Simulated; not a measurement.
# How long does CCSD(T) take for CH3NTe?

CH3NTe has 6 atoms, and is taken here as neutral and with spin multiplicity 1. A run at the CCSD(T)/def2-TZVPP level (154 basis functions) needed 36 s, on 2 threads of an Arm Neoverse V1. Every run below took under a minute.

Neighbour distances: C–N 1.16 Å, Te–H 1.66 Å, N–H 1.00 Å. No bond of normal length joins CHN and H2Te, which come within 2.65 Å. Single points, run with an electronic-structure code. Settings: def2-TZVPP (154 functions); core potential. Hardware for each run: 2 threads of an Arm Neoverse V1.

| Method | Energy (hartree) | Correlation energy (hartree) | HOMO–LUMO gap (eV) | Wall time | Notes |
| --- | --- | --- | --- | --- | --- |
| PBE-D4 | −362.52671 | – | – | 1.1 s |  |
| r²SCAN-D4 | −362.69703 | – | – | 2.4 s |  |
| B3LYP-D4 | −362.75323 | – | – | 1.8 s |  |
| PBE0-D4 | −362.54681 | – | 5.91 | 1.6 s |  |
| ωB97M-V | −362.58774 | – | – | 5.5 s |  |
| CCSD(T) | −361.88603 | −0.83637 | – | 36 s | 6 frozen orbitals |

At the same numerical settings on the same kind of machine, r²SCAN-D4 took about 2.1 times as long as PBE-D4, ωB97M-V about 4.8 times and CCSD(T) about 31 times.

The CCSD(T) run was launched with `dft run in.yaml --threads 2 --pin off --events-out ev --progress --plain --max-ram 4352MiB`.

Each time is the wall time of a single run on a host shared with other jobs, which makes it rough. The program was a development build of December 2026, and later builds may differ in speed. Unless noted, its times include a search for a lower state from other starts. Results belong to these settings; their convergence is not shown here.
